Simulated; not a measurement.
# CmAs at 2 levels of theory: results, times and hardware

The system is a crystal of composition CmAs. A run at the r²SCAN level (4 atoms, 8×8×6 k mesh) finished in 63 s, on 2 threads of an Arm Neoverse V1. Every run below took under five minutes.

Cell: 4 atoms, space group P6_3/mmc, edges of 5.026, 5.026 and 5.882 Å, angles of 90°, 90° and 120°, 32.17 Å³ per atom. Single points with forces and stress, run with an electronic-structure code. Settings: an 8×8×6 k mesh. Hardware for each run: 2 threads of an Arm Neoverse V1.
- PBE (plane waves to 420 eV with PAW; no spin polarisation): 11 s; no gap, pressure −4.1 GPa
- r²SCAN (plane waves to 500 eV with PAW; spin-polarised; also populations and fields on a grid): 63 s; no gap, pressure −0.1 GPa, net moment 14.00 μB

No cost ratio is given, since the runs differ in settings.

The r²SCAN run was launched with `dft run input.yaml --threads 2 --pin off --max-ram 3072MiB --backend cpu --events-out ev --progress --plain --runs-dir out`.

Each time is the wall time of a single run on a shared host, where other jobs can slow it. The program was a development build of December 2026, and later builds may differ in speed. With spin, its times can include a search for a lower state. Some runs may not have reached the lowest state. The results hold for the settings shown, and need not be converged.
